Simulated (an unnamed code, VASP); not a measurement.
# What HSE06 cost for In4Ga6N10

The system is an interface cell of composition In4Ga6N10. A run at the HSE06 level (20 atoms, 4×4×1 k mesh) needed 8.3 s in the unnamed code, on one NVIDIA GB200 GPU and 8 threads of an Arm Neoverse V2.

Cell: 20 atoms, edges of 3.183, 3.183 and 27.878 Å, angles of 90°, 90° and 120°. Single point with forces, populations and analysis of states, run with the unnamed code. Settings: plane waves to 420 eV with PAW; a 4×4×1 k mesh; no spin polarisation. HSE06 took 8.3 s on one NVIDIA GB200 GPU and 8 threads of an Arm Neoverse V2. Result: gap 0.11 eV, largest force 0.392 eV/Å.

The cell is the same as above. Single point with forces and stress, run with VASP 6.6.1. Settings: plane waves to 520 eV with PAW (Ga_d, In_d, N); a 6×6×1 k mesh; no spin polarisation. PBEsol result: no gap, largest force 0.045 eV/Å.

A busy host probably lengthened the run of PBEsol.

The HSE06 run was launched with `dft run in.yaml --threads 8 --pin off --max-ram 118750MiB --runs-dir r --events-out ev --progress --plain --backend cuda --devices 0, --max-vram 170GiB`.

Each time is the wall time of a single run on a shared host, where other jobs can slow it. Other jobs may have used the GPU too. The unnamed code was a development build of December 2026, and later builds may differ in speed. Gaps lie between the cell's highest filled and lowest empty level on the k mesh. Results belong to these settings; their convergence is not shown here.
